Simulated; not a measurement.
# What HF and r²SCAN cost for C3H3BrN2O

C3H3BrN2O (SMILES On1nccc1Br) has 10 atoms, and is taken here as neutral and with spin multiplicity 1. A run at the r²SCAN-D4/def2-SVP level (131 basis functions) finished in 5.1 s, on 2 threads of an Arm Neoverse V1. Every run below took under ten seconds.

Neighbour distances include: C–Br 1.86 Å, N–O 1.36 Å, N–N 1.31 Å, C–N 1.33 to 1.34 Å. Single points, run with an electronic-structure code. Each run used 2 threads of an Arm Neoverse V1.

| Method | Basis | Energy (hartree) | HOMO–LUMO gap (eV) | Wall time | Notes |
| --- | --- | --- | --- | --- | --- |
| r²SCAN-D4 | def2-SVP (131 functions) | −2874.21512 | 5.44 | 5.1 s | no search from other starts |
| HF | STO-3G (51 functions) | −2839.86267 | – | 0.42 s |  |

No ratio is drawn from the two times, since the runs differ in settings.

The r²SCAN-D4/def2-SVP run was launched with `dft run input.yaml --threads 2 --pin off --max-ram 5220MiB --events-out events.jsonl --progress --plain --runs-dir runs`.

Times are wall-clock times, each measured once on a shared host, where other jobs can slow it. The program was a development build of December 2026, and later builds may differ in speed. Unless noted, its times include a search for a lower state from other starts. Results belong to these settings; their convergence is not shown here.
